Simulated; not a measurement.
Timings for MnCO3: PBE, r²SCAN and more

The system is a crystal of composition MnCO3. A run at the r²SCAN+U level (10 atoms, 5×5×5 k mesh) took 10 s, on 8 threads of an Arm Neoverse V2.

Cell: 10 atoms, space group R-3c, edges of 5.897 Å, angles of 47.7°, 10.29 Å³ per atom. Single points with forces, stress and populations, computed with an electronic-structure code. Settings: spin-polarised.

Method    Basis        k mesh  Gap (eV)  Pressure (GPa)  Largest force (eV/Å)  Net moment (μB)  Wall time  Hardware                    Notes
PBE       PAW, 420 eV  6×6×6   1.80      4.6             0.504                 10.00            42 s       1 thread, Arm Neoverse V2
PBEsol+U  PAW, 420 eV  5×5×5   none      −9.7            0.915                 2.50             9.0 s      8 threads, Arm Neoverse V1  U = 1 eV on Mn; total moment held
r²SCAN+U  PAW, 500 eV  5×5×5   4.48      0.4             0.064                 0.00             10 s       8 threads, Arm Neoverse V2  U = 2 eV on Mn; also fields on a grid

No ratio to PBE is drawn for r²SCAN+U, since the runs differ in hardware and settings.

Starting cell: 10 atoms, space group R-3c, edges of 5.954 Å, angles of 47.7°, 10.58 Å³ per atom. Relaxation of cell and atoms, computed with an electronic-structure code. Further output: DOS, Bader charges, populations and fields on a grid. Settings: plane waves to 500 eV with PAW; a 5×5×5 k mesh; spin-polarised; started from an earlier run. r²SCAN+U (U = 6.08 eV on Mn) took 2.3 min on 2 threads of an Arm Neoverse V2. Result: relaxed volume 10.55 Å³/atom, gap 5.13 eV.

The r²SCAN+U (single point) run was launched with:
    dft run input.yaml --threads 8 --pin off --max-ram 12288MiB --backend cpu --events-out ev --progress --plain --runs-dir out

Each time is the wall time of a single run on a host shared with other jobs, which makes it rough. The program was a development build of December 2026, and later builds may differ in speed. With spin, its times can include a search for a lower state. Gaps are read on the k mesh, which can miss the band edges. The results hold for the settings shown, and need not be converged.
